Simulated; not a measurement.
# What r²SCAN50 and BHLYP cost for C4H12S4Sn

C4H12S4Sn (SMILES C[S][Sn]([S]C)([S]C)[S]C) has 21 atoms, and is taken here as neutral and with spin multiplicity 3, which need not be its ground state. A run at the BHLYP/def2-mTZVPP level (280 basis functions) needed 4.3 s, on one NVIDIA H100 GPU and 4 threads of an AMD EPYC 7R13 (Zen 3). Every run below took under ten seconds.

Neighbour distances: Sn–S 2.39 Å, C–S 1.82 Å, C–H 1.09 Å. Single point with forces, run with an electronic-structure code. Settings: def2-mTZVPP (280 functions); unrestricted; density fitting; core potential. BHLYP took 4.3 s on one NVIDIA H100 GPU and 4 threads of an AMD EPYC 7R13 (Zen 3). Result: energy −1966.54986 hartree, dipole 4.51 D.

Another geometry was used too. Neighbour distances: Sn–S 2.26 to 2.58 Å, C–S 1.76 to 2.21 Å, C–H 0.48 to 1.23 Å. No bond of normal length joins its 5 pieces, which come within 1.41 Å. The geometry need not be a minimum. Single point with forces, computed with an electronic-structure code. Settings: def2-mTZVPP (280 functions); unrestricted; density fitting; core potential. r²SCAN50-D4 took 4.8 s on one NVIDIA H100 GPU and 4 threads of an AMD EPYC 7R13 (Zen 3). Result: energy −1964.62790 hartree, dipole 2.37 D.

The BHLYP run was launched with `dft run in.yaml --threads 4 --pin off --events-out ev --progress --plain --max-ram 46080MiB --backend cuda --devices 0, --max-vram 37GiB`.

Each time is the wall time of a single run on a shared host, where other jobs can slow it. Other jobs may have used the GPU too. The program was a development build of December 2026, and later builds may differ in speed. Unless noted, its times include a search for a lower state from other starts. The results hold for the settings shown, and need not be converged.
